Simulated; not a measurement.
# CH6GeOSSi at 3 levels of theory: results, times and hardware

CH6GeOSSi (SMILES O=C[SiH2][GeH2][SH]) has 11 atoms, and is taken here as neutral and with spin multiplicity 1. A run at the CCSD(T)/def2-SVP level (126 basis functions) needed 14 s, on 2 threads of an Intel Xeon 6975P-C (Granite Rapids). Every run below took under a minute.

Neighbour distances include: Ge–S 2.25 Å, Ge–Si 2.40 Å, Si–C 1.95 Å, C–O 1.21 Å. Single points, computed with an electronic-structure code. Each one ran with 2 threads of an Intel Xeon 6975P-C (Granite Rapids).

| Method | Basis | Energy (hartree) | Correlation energy (hartree) | Wall time | Notes |
| --- | --- | --- | --- | --- | --- |
| MP2 | def2-TZVPP (278 functions) | −2879.07233 | −0.94384 | 9.3 s | 21 frozen orbitals |
| CCSD(T) | def2-SVP (126 functions) | −2878.33280 | −0.84729 | 14 s | 21 frozen orbitals |

No ratio is drawn from the two times, since the runs differ in settings.

Another geometry was used too. Neighbour distances include: Ge–S 2.23 Å, Ge–Si 2.36 Å, Si–C 1.92 Å, C–O 1.21 Å. Single point, computed with an electronic-structure code. Settings: def2-SVP (126 functions); no search from other starts. r²SCAN-D4 took 1.7 s on 2 threads of an Intel Xeon 6975P-C (Granite Rapids). Result: energy −2880.93609 hartree, HOMO–LUMO gap 3.15 eV.

The CCSD(T)/def2-SVP run was launched with `dft run input.yaml --threads 2 --pin off --max-ram 5220MiB --events-out events.jsonl --progress --plain --runs-dir runs`.

Times are wall-clock times, each measured once on a shared host, where other jobs can slow it. The program was a development build of December 2026, and later builds may differ in speed. Unless noted, its times include a search for a lower state from other starts. Results belong to these settings; their convergence is not shown here.
